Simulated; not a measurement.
# What PBE and PBE0 cost for Be2F5

Be2F5 has 7 atoms, and is taken here with a charge of −1 and with spin multiplicity 3, which need not be its ground state. A run at the PBE0-D4/def2-TZVPD level (244 basis functions) needed 17 s, on 4 threads of an Arm Neoverse V2.

Neighbour distances: Be–F 1.47 to 1.58 Å. Single points, computed with an electronic-structure code. Settings: def2-TZVPD (244 functions); unrestricted; no search from other starts. Each run used 4 threads of an Arm Neoverse V2.

| Method | Energy (hartree) | Wall time | Notes |
| --- | --- | --- | --- |
| PBE-D4 | −528.67776 | 6.0 s | started from an earlier run |
| r²SCAN-D4 | −528.97155 | 29 s | started from an earlier run |
| PBE0-D4 | −528.63590 | 17 s |  |

No ratio to PBE-D4 is drawn for r²SCAN-D4 or PBE0-D4, because of different settings or a start from an earlier run. The highest filled level lies above zero in at least one run, where the extra charge is then held only by the finite basis.

The PBE0-D4 run was launched with `dft run in.yaml --threads 4 --pin off --events-out ev --progress --plain --max-ram 3916MiB`.

Each time is the wall time of a single run on a host shared with other jobs, which makes it rough. The times of the program are those of a development build of December 2026. The results hold for the settings shown, and need not be converged.
